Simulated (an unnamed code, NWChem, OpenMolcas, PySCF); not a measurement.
# SiN2H6O: results and run times by method

SiN2H6O (SMILES N[SiH](N)O) has 10 atoms, and is taken here as neutral and with spin multiplicity 1. A run at the CCSD(T)/def2-SVP level (90 basis functions) finished in 25 s in the unnamed code, on 1 thread of an Arm Neoverse V1.

Neighbour distances include: Si–O 1.65 Å, Si–N 1.71 Å, Si–H 1.48 Å, O–H 0.96 Å. Single points, run with the unnamed code. Settings: def2-SVP (90 functions). Each one ran with 1 thread of an Arm Neoverse V1.

| Method | Energy (hartree) | Correlation energy (hartree) | HOMO–LUMO gap (eV) | Wall time | Notes |
| --- | --- | --- | --- | --- | --- |
| BLYP | −477.62513 | – | 6.08 | 6.9 s |  |
| PBE | −477.32321 | – | 6.30 | 6.3 s |  |
| r²SCAN | −477.57171 | – | 7.50 | 12 s |  |
| HF | −476.06343 | – | 15.61 | 2.8 s |  |
| B3LYP | −477.71684 | – | 8.08 | 8.4 s |  |
| PBE0 | −477.36763 | – | 8.79 | 8.7 s |  |
| ωB97M-V | −477.60487 | – | 12.79 | 80 s |  |
| B2PLYP | −477.38900 | – | – | 13 s | 8 frozen orbitals |
| MP2 | −476.68966 | −0.62623 | – | 3.6 s | 8 frozen orbitals |
| RPA@PBE | −477.01697 | −0.98878 | – | 13 s | 8 frozen orbitals |
| CCSD(T) | −476.74086 | −0.67742 | – | 25 s | 8 frozen orbitals |

At the same numerical settings on the same kind of machine, r²SCAN took about 2.0 times as long as PBE, and ωB97M-V about 13 times. No ratio to PBE is drawn for some of the others, because of different settings or possibly different loads on the hosts. MP2 gives 92 % of the correlation energy of CCSD(T).

The geometry is the same as above. Single points, run with OpenMolcas 26.06. Settings: def2-SVP (90 functions). Hardware for each run: 1 thread of an Intel Xeon 6975P-C (Granite Rapids).

| Method | Energy (hartree) | Correlation energy (hartree) | HOMO–LUMO gap (eV) | Dipole (D) | Notes |
| --- | --- | --- | --- | --- | --- |
| PBE | −477.32321 | – | 6.30 | 2.13 | also forces |
| r²SCAN | −477.57171 | – | 7.50 | 2.16 | also forces |
| HF | −476.06343 | – | 15.61 | 2.14 | also forces |
| PBE0 | −477.36763 | – | 8.79 | 2.14 | also forces |
| B2PLYP | −477.38900 | – | – | – | 8 frozen orbitals |
| MP2 | −476.68966 | −0.62623 | – | – | 8 frozen orbitals |
| CCSD(T) | −476.74086 | −0.67742 | – | – | 8 frozen orbitals |

MP2 gives 92 % of the correlation energy of CCSD(T).

The geometry is the same as above. Single points, run with NWChem 7.3.0. Settings: def2-SVP (90 functions). Hardware for each run: 1 thread of an Intel Xeon Platinum 8259CL (Cascade Lake).

| Method | Energy (hartree) | Correlation energy (hartree) | HOMO–LUMO gap (eV) | Dipole (D) | Notes |
| --- | --- | --- | --- | --- | --- |
| PBE | −477.32321 | – | – | – | also forces |
| HF | −476.06343 | – | 15.61 | 2.14 | also forces |
| PBE0 | −477.36763 | – | – | – | also forces |
| MP2 | −476.68966 | −0.62623 | – | – | 8 frozen orbitals; also forces |
| CCSD(T) | −476.74086 | −0.67742 | – | – | 8 frozen orbitals |

MP2 gives 92 % of the correlation energy of CCSD(T).

The geometry is the same as above. Single points, computed with PySCF 2.14.0. Hardware for each run: 1 thread of an Arm Neoverse V2.

| Method | Basis | Energy (hartree) | Correlation energy (hartree) | HOMO–LUMO gap (eV) | Dipole (D) | Notes |
| --- | --- | --- | --- | --- | --- | --- |
| PBE | 6-31G** (90 functions) | −477.54305 | – | 6.60 | 2.13 | also forces |
| HF | def2-SVP (90 functions) | −476.06343 | – | 15.61 | 2.14 | also forces |
| PBE0 | def2-SVP (90 functions) | −477.36763 | – | 8.79 | 2.14 | also forces |
| CCSD(T) | 6-31G* (72 functions) | −476.89643 | −0.62963 | – | – | 8 frozen orbitals |

The CCSD(T)/def2-SVP (unnamed code) run was launched with `dft run run.yaml --threads 1 --pin off --max-ram 3480MiB --events-out events.jsonl --progress --plain --runs-dir runs`.

Times are wall-clock times, each measured once on a host shared with other jobs, which makes it rough. The unnamed code was a development build of December 2026, and later builds may differ in speed. Unless noted, its times include a search for a lower state from other starts. Results belong to these settings; their convergence is not shown here.
